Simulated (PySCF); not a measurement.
# The cost of calculations on As3PSe3

As3PSe3 has 7 atoms, and is taken here as neutral and with spin multiplicity 1. An NMR calculation at the PBE0/pcSseg-1 level (270 basis functions) needed 1.7 min in PySCF, on 1 thread of an AMD EPYC 9B14. Every run below took under five minutes.

Neighbour distances: As–Se 2.36 Å, As–As 2.47 Å, P–Se 2.25 Å. NMR calculations, computed with PySCF 2.14.0 (with in-house routines). Settings: pcSseg-1 (270 functions); density fitting. Hardware for each run: 1 thread of an AMD EPYC 9B14.
- PBE0 (also field gradients, a triplet excitation and fields on a grid): 1.7 min; HOMO–LUMO gap 4.45 eV
- ωB97X-D: 1.9 min; HOMO–LUMO gap 7.75 eV

No ratio is drawn from the two times, since the runs differ in settings.

Each time is the wall time of a single run on a host shared with other jobs, which makes it rough. Results belong to these settings; their convergence is not shown here.
